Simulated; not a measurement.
CH3F2OSi: results and run times by method

CH3F2OSi (SMILES [CH2+]O[SiH](F)F) has 8 atoms, and is taken here with a charge of +1 and with spin multiplicity 3, which need not be its ground state. A run at the PBE0/def2-TZVPD level (227 basis functions) finished in 11 s, on 1 thread of an Intel Xeon 6975P-C (Granite Rapids).

Neighbour distances include: Si–F 1.58 to 1.59 Å, Si–O 1.81 Å, C–O 1.24 Å, Si–H 1.46 Å. Single point, computed with an electronic-structure code. Settings: def2-TZVPD (227 functions); unrestricted. PBE0 took 11 s on 1 thread of an Intel Xeon 6975P-C (Granite Rapids). Result: energy −603.69453 hartree.

Another geometry was used too. Neighbour distances include: Si–F 1.56 to 1.57 Å, Si–O 1.79 Å, C–O 1.22 Å, Si–H 1.43 Å. Single point, computed with an electronic-structure code. Settings: def2-SVP (89 functions); unrestricted; no search from other starts. r²SCAN-D4 took 4.5 s on 1 thread of an Intel Xeon 6975P-C (Granite Rapids). Result: energy −603.46836 hartree.

The PBE0/def2-TZVPD run was launched with:
    dft run input.yaml --threads 1 --pin off --max-ram 2610MiB --events-out events.jsonl --progress --plain --runs-dir runs

Each time is the wall time of a single run on a host shared with other jobs, which makes it rough. The times of the program are those of a development build of December 2026. Unless noted, its times include a search for a lower state from other starts. Results belong to these settings; their convergence is not shown here.
